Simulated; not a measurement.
# Timings for ScB31P32: PBEsol and HSE06

The system is a supercell of composition ScB31P32. A run at the HSE06 level (64 atoms, 1×1×1 shifted k mesh) took 98 s, on 7 threads of an Arm Neoverse V2. Every run below took under five minutes.

Cell: 64 atoms, edges of 9.040 Å, angles of 90°, 11.54 Å³ per atom. Single point with forces, populations and analysis of states, run with an electronic-structure code. Settings: plane waves to 420 eV with PAW; a 1×1×1 shifted k mesh; no spin polarisation; symmetry off. HSE06 took 98 s on 7 threads of an Arm Neoverse V2. Result: largest force 0.187 eV/Å.

At one k point in this cell, the results of HSE06 may be off.

Starting cell: 64 atoms, edges of 9.040 Å, angles of 90°, 11.54 Å³ per atom. Its atoms' positions may differ from those above. Relaxation of the atoms, computed with an electronic-structure code. Further output: populations. Settings: plane waves to 420 eV with PAW; a 1×1×1 shifted k mesh; no spin polarisation; symmetry off. PBEsol took 45 s on 7 threads of an Arm Neoverse V2. Result: gap 1.55 eV.

The HSE06 run was launched with `dft run in.yaml --threads 7 --pin off --max-ram 13300MiB --runs-dir r --events-out ev --progress --plain`.

Each time is the wall time of a single run on a host shared with other jobs, which makes it rough. The program was a development build of December 2026, and later builds may differ in speed. Gaps lie between the cell's highest filled and lowest empty level on the k mesh. The results hold for the settings shown, and need not be converged.
